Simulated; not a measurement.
# What r²SCAN and PBE0 cost for CH2O

CH2O (SMILES [CH]O) has 4 atoms, and is taken here as neutral and with spin multiplicity 3, which need not be its ground state. A geometry optimisation at the PBE0/def2-TZVP level (74 basis functions) needed 8.5 s, on 1 thread of an Arm Neoverse V1.

Neighbour distances: C–O 1.33 Å, O–H 0.97 Å, C–H 1.07 Å. Single points, computed with an electronic-structure code. Settings: unrestricted. Hardware for each run: 1 thread of an Arm Neoverse V2.
- r²SCAN-D4 (def2-SVP, 38 functions; no search from other starts): 0.78 s; energy −114.23527 hartree
- HF (STO-3G, 12 functions): 0.06 s; energy −112.27546 hartree

No cost ratio is given, since the runs differ in settings.

Neighbour distances at the start: C–O 1.35 Å, O–H 0.96 Å, C–H 1.07 Å. Geometry optimisation, run with an electronic-structure code. Settings: def2-TZVP (74 functions); unrestricted. PBE0 took 8.5 s on 1 thread of an Arm Neoverse V1. Result: energy −114.29920 hartree, dipole 1.01 D.

The PBE0/def2-TZVP run was launched with `dft run in.yaml --threads 1 --pin off --events-out ev --progress --plain --max-ram 2176MiB`.

Each time is the wall time of a single run on a shared host, where other jobs can slow it. The times of the program are those of a development build of December 2026. Unless noted, its times include a search for a lower state from other starts. Results belong to these settings; their convergence is not shown here.
